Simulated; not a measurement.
GaSi30: results and run times by method

The system is a supercell of composition GaSi30 with a charge of −1 per cell. A run at the HSE06 level (31 atoms, 1×1×1 shifted k mesh) took 25 s, on one NVIDIA H100 GPU and 2 threads of an AMD EPYC 7R13 (Zen 3), building on an earlier run. Every run below took under a minute.

Cell: 31 atoms, edges of 9.474 Å, angles of 109.5°, 21.12 Å³ per atom. Single points with forces, computed with an electronic-structure code. Settings: a 1×1×1 shifted k mesh; no spin polarisation. Each run used one NVIDIA H100 GPU and 2 threads of an AMD EPYC 7R13 (Zen 3).

Method  Basis                         Gap (eV)  Largest force (eV/Å)  Wall time  Notes
LDA     PAW (an earlier set), 420 eV  0.02      0.191                 6.5 s
PBE     PAW (an earlier set), 550 eV  0.01      0.022                 7.5 s
r²SCAN  PAW (an earlier set), 500 eV  0.02      0.181                 8.7 s
HSE06   PAW (an earlier set), 420 eV  –         0.106                 25 s       started from an earlier run; also populations and analysis of states

No ratio to PBE is drawn for r²SCAN or HSE06, since the runs differ in settings. At one k point in this cell, the results of HSE06 may be off.

Each time is the wall time of a single run on a shared host, where other jobs can slow it. Other jobs may have used the GPU too. The times of the program are those of a development build of December 2026. Gaps lie between the cell's highest filled and lowest empty level on the k mesh. The 1×1×1 mesh is coarse, and a denser one would cost more. Results belong to these settings; their convergence is not shown here.
